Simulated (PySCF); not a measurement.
# C6H7FS: results and run times by method

C6H7FS (SMILES C#CC1(F)CCCS1) has 15 atoms, and is taken here as neutral and with spin multiplicity 1. A TDDFT calculation at the HSE06/def2-SVPD level (226 basis functions) needed 52 s in PySCF, on 1 thread of an Arm Neoverse V1.

Neighbour distances: C–S 1.83 to 1.85 Å, C–F 1.39 Å, C–C 1.20 to 1.53 Å, C–H 1.05 to 1.09 Å. TDDFT calculations with polarisability, computed with PySCF 2.14.0 (with in-house routines). Settings: def2-SVPD (226 functions); density fitting. Each run used 1 thread of an Arm Neoverse V1.

| Method | Lowest singlet excitation (eV) | HOMO–LUMO gap (eV) | Wall time | Notes |
| --- | --- | --- | --- | --- |
| HSE06 | 5.16 | 5.95 | 52 s | 1 singlet |
| PBE0 | 5.17 | 6.72 | 37 s | 6 singlets and 2 triplets |

No ratio is drawn from the two times, since the runs differ in settings.

Times are wall-clock times, each measured once on a host shared with other jobs, which makes it rough. Results belong to these settings; their convergence is not shown here.
